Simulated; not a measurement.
# Ag2HgSnSe4: results and run times by method

The system is a crystal of composition Ag2HgSnSe4. A run at the r²SCAN level (8 atoms, 6×6×6 k mesh) took 53 s, on 2 threads of an Arm Neoverse V1.

Cell: 8 atoms, space group I-42m, edges of 7.515 Å, angles of 132.6°, 132.6° and 69.3°, 28.19 Å³ per atom. Single points with forces and stress, run with an electronic-structure code. Settings: a 6×6×6 k mesh; no spin polarisation. Each run used 2 threads of an Arm Neoverse V1.
- PBE (plane waves to 420 eV with PAW; also bands on a path): 36 s; no gap, pressure 1.7 GPa, largest force 0.218 eV/Å
- r²SCAN (plane waves to 500 eV with PAW): 53 s; no gap, pressure 0.0 GPa, largest force 0.003 eV/Å

No ratio is drawn from the two times, since the runs differ in settings.

Starting cell: 8 atoms, space group I-42m, edges of 7.398 Å, angles of 132.1°, 132.1° and 70.1°, 27.35 Å³ per atom. Relaxation of cell and atoms, run with an electronic-structure code. Settings: plane waves to 500 eV with PAW; a 6×6×6 k mesh; no spin polarisation. r²SCAN+rVV10 took 3.4 min on 4 threads of an Arm Neoverse V1. Result: relaxed volume 27.67 Å³/atom, no gap.

The r²SCAN run was launched with `dft run input.yaml --threads 2 --pin off --max-ram 3686MiB --backend cpu --events-out ev --progress --plain --runs-dir out`.

Times are wall-clock times, each measured once on a shared host, where other jobs can slow it. The times of the program are those of a development build of December 2026. The results hold for the settings shown, and need not be converged.
